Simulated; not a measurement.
C2H7AlFN: results and run times by method

C2H7AlFN has 12 atoms, and is taken here with a charge of +1 and with spin multiplicity 2. A run at the PBE-QIDH/aug-cc-pVDZ level (182 basis functions) finished in 13 s, on 4 threads of an Arm Neoverse V2.

Neighbour distances include: Al–F 1.65 Å, Al–N 1.76 Å, C–N 1.44 Å, Al–H 1.57 Å. Single points, computed with an electronic-structure code. Settings: unrestricted. Hardware for each run: 4 threads of an Arm Neoverse V2.

Method              Basis                        Energy (hartree)  Wall time  Notes
r²SCAN0-D3(BJ)-ATM  def2-SVP (109 functions)     −476.78960        2.3 s      no search from other starts
PBE-QIDH            aug-cc-pVDZ (182 functions)  −476.70590        13 s       9 frozen orbitals

No ratio is drawn from the two times, since the runs differ in settings.

The PBE-QIDH/aug-cc-pVDZ run was launched with:
    dft run in.yaml --threads 4 --pin off --events-out ev --progress --plain --max-ram 10444MiB

Each time is the wall time of a single run on a host shared with other jobs, which makes it rough. The times of the program are those of a development build of December 2026. Unless noted, its times include a search for a lower state from other starts. The results hold for the settings shown, and need not be converged.
